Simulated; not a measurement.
# What PBEsol and HSE06 cost for Ag3CuIn4Se8

The system is a crystal of composition Ag3CuIn4Se8. A run at the HSE06 level (16 atoms, 4×4×4 k mesh) needed 44 min, on 8 threads of an Intel Xeon at 2.5 GHz (Skylake/Cascade Lake).

Cell: 16 atoms, space group C2, edges of 7.282, 7.282 and 8.444 Å, angles of 90.1°, 90.1° and 109.2°, 26.43 Å³ per atom. Single points with forces, stress and bands on a path, computed with an electronic-structure code. Settings: plane waves to 420 eV with PAW; no spin polarisation.
- PBEsol (6×6×4 mesh): 4.1 min on 4 threads of an AMD EPYC (Zen 3); gap 0.08 eV, pressure 0.0 GPa, largest force 0.001 eV/Å
- HSE06 (4×4×4 mesh): 44 min on 8 threads of an Intel Xeon at 2.5 GHz (Skylake/Cascade Lake); gap 0.80 eV, pressure 1.6 GPa, largest force 0.465 eV/Å

No ratio is drawn from the two times, since the runs differ in hardware and settings.

The HSE06 run was launched with `dft run input.yaml --threads 8 --pin off --max-ram 20480MiB --backend cpu --events-out ev --progress --plain --runs-dir out`.

Each time is the wall time of a single run on a shared host, where other jobs can slow it. The times of the program are those of a development build of December 2026. Gaps are read on the k mesh, which can miss the band edges. The results hold for the settings shown, and need not be converged.
